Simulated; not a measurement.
# What HF and r²SCAN cost for C3H2Al

C3H2Al (SMILES [CH-]=C=[C-][AlH+]) has 6 atoms, and is taken here with a charge of −1 and with spin multiplicity 1. A run at the r²SCAN-D4/def2-SVPD level (100 basis functions) needed 2.6 s, on 1 thread of an Arm Neoverse V1.

Neighbour distances: Al–C 1.86 Å, C–C 1.26 to 1.35 Å, Al–H 1.81 Å, C–H 1.08 Å. Single points, computed with an electronic-structure code. Each run used 1 thread of an Arm Neoverse V1.

| Method | Basis | Energy (hartree) | Wall time | Notes |
| --- | --- | --- | --- | --- |
| r²SCAN-D4 | def2-SVPD (100 functions) | −357.51749 | 2.6 s | no search from other starts |
| HF | STO-3G (26 functions) | −351.84655 | 0.12 s |  |

No ratio is drawn from the two times, since the runs differ in settings.

The r²SCAN-D4/def2-SVPD run was launched with `dft run input.yaml --threads 1 --pin off --max-ram 2610MiB --events-out events.jsonl --progress --plain --runs-dir runs`.

Each time is the wall time of a single run on a shared host, where other jobs can slow it. The program was a development build of December 2026, and later builds may differ in speed. Unless noted, its times include a search for a lower state from other starts. Results belong to these settings; their convergence is not shown here.
